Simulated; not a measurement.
# Timings for B32GeN31: PBE, HSE06 and more

The system is a supercell of composition B32GeN31 with a charge of −1 per cell. A run at the HSE06 level (64 atoms, 1×1×1 shifted k mesh) finished in 15 s, on one NVIDIA GB300 GPU and 8 threads of an Arm Neoverse V2.

Cell: 64 atoms, edges of 7.212 Å, angles of 90°, 5.86 Å³ per atom. Single points with forces, populations and analysis of states, computed with an electronic-structure code. Settings: a 1×1×1 shifted k mesh; no spin polarisation; symmetry off.
- LDA (plane waves to 420 eV with PAW): 5.0 s on one NVIDIA H100 GPU and 2 threads of an AMD EPYC 7R13 (Zen 3); gap 3.48 eV, largest force 0.085 eV/Å
- PBE (plane waves to 420 eV with PAW): 5.0 s on one NVIDIA H100 GPU and 2 threads of an AMD EPYC 7R13 (Zen 3); gap 3.54 eV, largest force 0.046 eV/Å
- r²SCAN (plane waves to 500 eV with PAW): 7.4 s on one NVIDIA H100 GPU and 2 threads of an AMD EPYC 7R13 (Zen 3); gap 4.01 eV, largest force 0.459 eV/Å
- HSE06 (plane waves to 420 eV with PAW): 15 s on one NVIDIA GB300 GPU and 8 threads of an Arm Neoverse V2; gap 4.78 eV, largest force 0.126 eV/Å
- PBE0 (plane waves to 420 eV with PAW): 17 s on one NVIDIA H100 GPU and 2 threads of an AMD EPYC 7R13 (Zen 3); gap 5.56 eV, largest force 0.133 eV/Å

No ratio to PBE is drawn for r²SCAN, HSE06 or PBE0, because of different hardware or settings or a GPU on a shared host. The gap is 1.24 eV wider with HSE06 than with PBE.

The HSE06 run was launched with `dft run in.yaml --threads 8 --pin off --max-ram 118750MiB --runs-dir r --events-out ev --progress --plain --backend cuda --devices 0,`.

Times are wall-clock times, each measured once on a shared host, where other jobs can slow it. Other jobs may have used the GPU too. The program was a development build of December 2026, and later builds may differ in speed. Gaps lie between the cell's highest filled and lowest empty level on the k mesh. The 1×1×1 mesh is coarse, and a denser one would cost more. Results belong to these settings; their convergence is not shown here.
